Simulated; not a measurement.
# Timings for C4H4BrNO: r²SCAN, CCSD(T) and more

C4H4BrNO (SMILES Cc1coc(Br)n1) has 11 atoms, and is taken here as neutral and with spin multiplicity 1. A run at the CCSD(T)/def2-SVP level (136 basis functions) finished in 26 s, on 4 threads of an Arm Neoverse V2.

Neighbour distances include: C–Br 1.86 Å, C–O 1.35 to 1.37 Å, C–N 1.29 to 1.40 Å, C–C 1.36 to 1.49 Å. Single points, computed with an electronic-structure code. Each one ran with 4 threads of an Arm Neoverse V2.
- MP2 (def2-TZVPP, 290 functions; 15 frozen orbitals): 9.0 s; energy −2856.95268 hartree, correlation energy −1.34477 hartree
- CCSD(T) (def2-SVP, 136 functions; 15 frozen orbitals): 26 s; energy −2856.13688 hartree, correlation energy −1.17091 hartree

No cost ratio is given, since the runs differ in settings.

Another geometry was used too. Neighbour distances include: C–Br 1.85 Å, C–O 1.33 to 1.36 Å, C–N 1.29 to 1.37 Å, C–C 1.36 to 1.48 Å. Single point, computed with an electronic-structure code. Settings: def2-SVP (136 functions); no search from other starts. r²SCAN-D4 took 1.6 s on 4 threads of an Arm Neoverse V2. Result: energy −2858.25873 hartree.

The CCSD(T)/def2-SVP run was launched with `dft run input.yaml --threads 4 --pin off --max-ram 7830MiB --events-out events.jsonl --progress --plain --runs-dir runs`.

Each time is the wall time of a single run on a host shared with other jobs, which makes it rough. The times of the program are those of a development build of December 2026. Unless noted, its times include a search for a lower state from other starts. Results belong to these settings; their convergence is not shown here.
